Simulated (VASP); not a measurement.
# What PBEsol and HSE06 cost for Al25N24F

The system is a slab of composition Al25N24F. A run at the HSE06 level (50 atoms, 1×1×1 k mesh) finished in 31 min in VASP, on one NVIDIA H100 GPU and 4 MPI ranks on an AMD EPYC 7R13 (Zen 3).

Cell: 50 atoms, edges of 15.569, 15.569 and 15.000 Å, angles of 90°, 90° and 120°. Single points with forces and stress, run with VASP 6.6.1. Settings: plane waves to 520 eV with PAW (Al, F, N); a 1×1×1 k mesh; no spin polarisation.
- PBEsol: 25 min with 1 MPI rank on an AMD EPYC 7R13 (Zen 3); gap 2.74 eV, largest force 0.028 eV/Å
- HSE06 (PRECFOCK = Fast): 31 min on one NVIDIA H100 GPU and 4 MPI ranks on an AMD EPYC 7R13 (Zen 3); gap 3.58 eV, largest force 0.196 eV/Å

No cost ratio is given, since the runs differ in hardware and settings. From PBEsol to HSE06 the gap goes from 2.74 to 3.58 eV. The time of HSE06 includes a first step with PBE, which took 3.8 min. A busy host probably lengthened the run of HSE06.

Each step of the HSE06 run was launched with `mpirun -np 4 vasp_gam > vasp.out`.

Each time is the wall time of a single run on a host shared with other jobs, which makes it rough. Other jobs may have used the GPU too. Gaps lie between the cell's highest filled and lowest empty level on the k mesh. Results belong to these settings; their convergence is not shown here.
